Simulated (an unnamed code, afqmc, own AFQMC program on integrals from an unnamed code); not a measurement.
CH2W at 13 levels of theory: results, times and hardware

CH2W has 4 atoms, and is taken here as neutral and with spin multiplicity 1. A run at the CCSDT(Q)/def2-TZVPP level (115 basis functions) finished in 32 s in the unnamed code, on one NVIDIA H100 GPU and 2 threads of an AMD EPYC 7R13 (Zen 3).

Neighbour distances: W–C 1.84 Å, C–H 1.09 Å. Single points, run with the unnamed code. Settings: core potential.

Method         Basis                       Energy (hartree)  Correlation energy (hartree)  Wall time  Hardware                                            Notes
BLYP           def2-SVP (56 functions)     −106.15102        –                             49 s       1 thread, Arm Neoverse V1                           unrestricted
PBE            def2-SVP (56 functions)     −106.16123        –                             48 s       1 thread, Arm Neoverse V1                           unrestricted
r²SCAN         def2-SVP (56 functions)     −106.18815        –                             1.7 min    1 thread, Arm Neoverse V1                           unrestricted
HF             def2-SVP (56 functions)     −105.21861        –                             5.5 s      1 thread, Arm Neoverse V1                           unrestricted
B3LYP          def2-SVP (56 functions)     −106.20359        –                             39 s       1 thread, Arm Neoverse V1                           unrestricted
PBE0           def2-SVP (56 functions)     −106.11176        –                             24 s       1 thread, Arm Neoverse V1                           unrestricted
ωB97M-V        def2-SVP (56 functions)     −106.04579        –                             1.9 min    1 thread, Arm Neoverse V1                           unrestricted
B2PLYP         def2-SVP (56 functions)     −105.91994        –                             23 s       1 thread, Arm Neoverse V1                           5 frozen orbitals; unrestricted
RPA@PBE        def2-SVP (56 functions)     −105.64907        −0.46014                      61 s       1 thread, Arm Neoverse V1                           5 frozen orbitals; unrestricted
MRCISD+Q(8,8)  def2-SVP (56 functions)     −105.49560        –                             24 s       1 thread, Arm Neoverse V1                           frozen core
CCSD(T)        def2-TZVPP (115 functions)  −105.62411        −0.38733                      86 s       1 thread, Arm Neoverse V1                           5 frozen orbitals
CCSDT(Q)       def2-TZVPP (115 functions)  −105.62783        −0.39106                      32 s       1 × NVIDIA H100 + 2 threads, AMD EPYC 7R13 (Zen 3)  5 frozen orbitals

No ratio to PBE/def2-SVP is drawn for the higher levels, because of different hardware or settings or searches for a lower state. ⟨S²⟩ of the unrestricted determinant reaches 2.10, against 0.00 for a pure spin state. CCSDT(Q)/def2-TZVPP lies 3.72 millihartree below CCSD(T)/def2-TZVPP.

The geometry is the same as above. Single points, run with afqmc (an in-house AFQMC program). Settings: 12 correlated electrons; integrals made beforehand.

Method    Basis                     Energy (hartree)  Hardware                                            Notes
AFQMC/HF  def2-SVP (56 functions)   −105.49963        1 thread, Arm Neoverse V1                           phaseless, with the HF trial state; statistical error 3.04 millihartree
AFQMC/HF  def2-TZVP (83 functions)  −105.59583        1 × NVIDIA H100 + 2 threads, AMD EPYC 7R13 (Zen 3)  phaseless, with the HF trial state; statistical error 1.60 millihartree

The CCSDT(Q)/def2-TZVPP run was launched with:
    dft run in.yaml --threads 2 --pin off --events-out ev --progress --plain --max-ram 24576MiB --backend cuda --devices 0, --max-vram 18GiB

Each time is the wall time of a single run on a host shared with other jobs, which makes it rough. Other jobs may have used the GPU too. The times of the unnamed code are those of a development build of December 2026. Unless noted, its times include a search for a lower state from other starts. The results hold for the settings shown, and need not be converged.
